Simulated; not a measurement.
# How long does PBE0 take for Al4Sb4H16?

Al4Sb4H16 has 24 atoms, and is taken here as neutral and with spin multiplicity 3, which need not be its ground state. A run at the PBE0-D4/def2-SVP level (256 basis functions) took 56 s, on 4 threads of an Arm Neoverse V1. Every run below took under five minutes.

Neighbour distances: Al–Sb 2.73 Å, Sb–H 1.72 Å, Al–H 1.60 Å. Single points, computed with an electronic-structure code. Settings: def2-SVP (256 functions); unrestricted; no search from other starts; core potential. Each run used 4 threads of an Arm Neoverse V1.

| Method | Energy (hartree) | Wall time | Notes |
| --- | --- | --- | --- |
| PBE-D4 | −1939.29092 | 69 s | started from an earlier run |
| PBE0-D4 | −1939.44706 | 56 s |  |

No ratio is drawn from the two times, since the runs differ in settings.

The PBE0-D4 run was launched with `dft run in.yaml --threads 4 --pin off --events-out ev --progress --plain --max-ram 6963MiB`.

Each time is the wall time of a single run on a shared host, where other jobs can slow it. The program was a development build of December 2026, and later builds may differ in speed. Results belong to these settings; their convergence is not shown here.
